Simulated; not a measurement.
# The cost of calculations on C2H5In

C2H5In has 8 atoms, and is taken here as neutral and with spin multiplicity 1. A run at the CCSD(T)/def2-TZVPP level (182 basis functions) finished in 67 s, on 2 threads of an Arm Neoverse V1. Every run below took under five minutes.

Neighbour distances: C–C 1.34 Å, In–H 1.85 Å, C–H 1.08 Å. No bond of normal length joins C2H4 and InH, which come within 2.69 Å. Single points, computed with an electronic-structure code. Settings: core potential. Each run used 2 threads of an Arm Neoverse V1.

| Method | Basis | Energy (hartree) | Correlation energy (hartree) | HOMO–LUMO gap (eV) | Dipole (D) | Wall time | Notes |
| --- | --- | --- | --- | --- | --- | --- | --- |
| BLYP-D4 | def2-TZVPP (182 functions) | −269.27380 | – | 2.46 | – | 2.3 s |  |
| revPBE-D4 | def2-TZVPP (182 functions) | −269.38900 | – | 2.56 | – | 2.3 s |  |
| B97M-V | def2-TZVPP (182 functions) | −269.34545 | – | 2.59 | – | 12 s |  |
| r²SCAN-D4 | def2-TZVPP (182 functions) | −269.35653 | – | 2.91 | 1.20 | 5.5 s | also forces |
| HSE06-D4 | def2-TZVPP (182 functions) | −269.23302 | – | 3.31 | – | 3.2 s |  |
| PBE0-D4 | def2-TZVPP (182 functions) | −269.23972 | – | 4.04 | – | 2.9 s |  |
| ωB97X-V | def2-TZVPP (182 functions) | −269.28640 | – | 7.76 | – | 9.0 s |  |
| PBE-QIDH | def2-TZVPP (182 functions) | −269.01229 | – | – | – | 6.0 s | 6 frozen orbitals |
| MP2 | def2-QZVPP (346 functions) | −268.67812 | −0.83301 | – | – | 19 s | 6 frozen orbitals |
| RPA@PBE | def2-TZVPP (182 functions) | −268.79044 | −0.99000 | – | – | 8.0 s | 6 frozen orbitals |
| CCSD(T) | def2-TZVPP (182 functions) | −268.51047 | −0.67014 | – | – | 67 s | 6 frozen orbitals |

At the same numerical settings on the same kind of machine, PBE-QIDH/def2-TZVPP took about 2.6 times as long as BLYP-D4/def2-TZVPP, RPA@PBE/def2-TZVPP about 3.5 times and CCSD(T)/def2-TZVPP about 29 times. No ratio to BLYP-D4/def2-TZVPP is drawn for r²SCAN-D4/def2-TZVPP or MP2/def2-QZVPP, since the runs differ in settings.

The CCSD(T)/def2-TZVPP run was launched with `dft run in.yaml --threads 2 --pin off --events-out ev --progress --plain --max-ram 4352MiB`.

Times are wall-clock times, each measured once on a host shared with other jobs, which makes it rough. The times of the program are those of a development build of December 2026. Unless noted, its times include a search for a lower state from other starts. Results belong to these settings; their convergence is not shown here.
